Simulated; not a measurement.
# Al3Bi2Sb at 2 levels of theory: results, times and hardware

The system is a crystal of composition Al3Bi2Sb. A run at the HSE06 level (6 atoms, 4×4×4 k mesh) needed 93 s, on 4 threads of an Arm Neoverse V2. Every run below took under five minutes.

Cell: 6 atoms, space group Imm2, edges of 7.716 Å, angles of 146.4°, 60° and 131.8°, 31.27 Å³ per atom. Single points with forces and stress, run with an electronic-structure code. Settings: plane waves to 420 eV with PAW; no spin polarisation. Hardware for each run: 4 threads of an Arm Neoverse V2.
- PBE (6×6×6 mesh): 6.0 s; gap 0.22 eV, pressure 1.3 GPa, largest force 0.026 eV/Å
- HSE06 (4×4×4 mesh): 93 s; gap 0.85 eV, pressure −0.3 GPa, largest force 0.019 eV/Å

No ratio is drawn from the two times, since the runs differ in settings.

The HSE06 run was launched with `dft run input.yaml --threads 4 --pin off --max-ram 4608MiB --backend cpu --events-out ev --progress --plain --runs-dir out`.

Each time is the wall time of a single run on a host shared with other jobs, which makes it rough. The times of the program are those of a development build of December 2026. Gaps are read on the k mesh, which can miss the band edges. Results belong to these settings; their convergence is not shown here.
